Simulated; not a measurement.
# How long does CCSD(T) take for ZnNH3?

ZnNH3 has 5 atoms, and is taken here as neutral and with spin multiplicity 3, which need not be its ground state. A run at the CCSD(T)/def2-TZVPP level (137 basis functions) needed 6.9 min, on 1 thread of an Arm Neoverse N1. Every run below took under ten minutes.

Neighbour distances: Zn–N 2.05 Å, N–H 1.02 Å. Single points, computed with an electronic-structure code. Settings: unrestricted. Each run used 1 thread of an Arm Neoverse N1.

| Method | Basis | Energy (hartree) | Correlation energy (hartree) | Dipole (D) | Wall time | Notes |
| --- | --- | --- | --- | --- | --- | --- |
| PBE0 | def2-TZVPD (115 functions) | −1835.55821 | – | 5.17 | 62 s | also forces |
| CCSD(T) | def2-TZVPP (137 functions) | −1834.93801 | −0.98422 | – | 6.9 min | 6 frozen orbitals |

No cost ratio is given, since the runs differ in settings.

The CCSD(T)/def2-TZVPP run was launched with `dft run input.yaml --threads 1 --pin off --max-ram 2610MiB --events-out events.jsonl --progress --plain --runs-dir runs`.

Times are wall-clock times, each measured once on a shared host, where other jobs can slow it. The program was a development build of December 2026, and later builds may differ in speed. Unless noted, its times include a search for a lower state from other starts. The results hold for the settings shown, and need not be converged.
